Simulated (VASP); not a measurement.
# N: results and run times by method

The system is a crystal of composition N. A run at the PBE0 level (4 atoms, 4×4×4 k mesh) finished in 80 min in VASP, with 1 MPI rank on an Intel Xeon (Emerald Rapids).

Cell: 4 atoms, space group P2_13, edges of 5.605 Å, angles of 90°, 44.03 Å³ per atom. Single points with forces and stress, computed with VASP 6.6.1. Settings: no spin polarisation.
- PBE (plane waves to 600 eV with PAW (N); 2×2×2 mesh; also fields on a grid): 13 s with 1 MPI rank on an AMD EPYC 9R45 (Zen 5); no gap, pressure −4.1 GPa, largest force 0.366 eV/Å
- r²SCAN (plane waves to 520 eV with PAW (N); 4×4×4 mesh): 3.3 min with 1 MPI rank on an Intel Xeon Platinum 8259CL (Cascade Lake); no gap, pressure −4.6 GPa, largest force 0.358 eV/Å
- PBE0 (plane waves to 520 eV with PAW (N); 4×4×4 mesh): 80 min with 1 MPI rank on an Intel Xeon (Emerald Rapids); no gap, pressure −2.3 GPa, largest force 0.154 eV/Å

No ratio to PBE is drawn for r²SCAN or PBE0, since the runs differ in hardware and settings. The times of r²SCAN and PBE0 include a first step with PBE, which took 38 s and 15 s.

The starting cell is the same as above. Relaxation of cell and atoms, computed with VASP 6.6.1. Settings: plane waves to 660 eV with PAW (N); a 4×4×4 k mesh; no spin polarisation. r²SCAN took 38 min with 1 MPI rank on an AMD EPYC (Zen 5). Result: relaxed volume 7.40 Å³/atom, no gap.

The time of r²SCAN includes a first relaxation with PBE, which took 5.4 min.

Each step of the PBE0 run was launched with `mpirun -np 1 vasp_std > vasp.out`.

Times are wall-clock times, each measured once on a shared host, where other jobs can slow it. The 2×2×2 mesh is coarse, and a denser one would cost more. The results hold for the settings shown, and need not be converged.
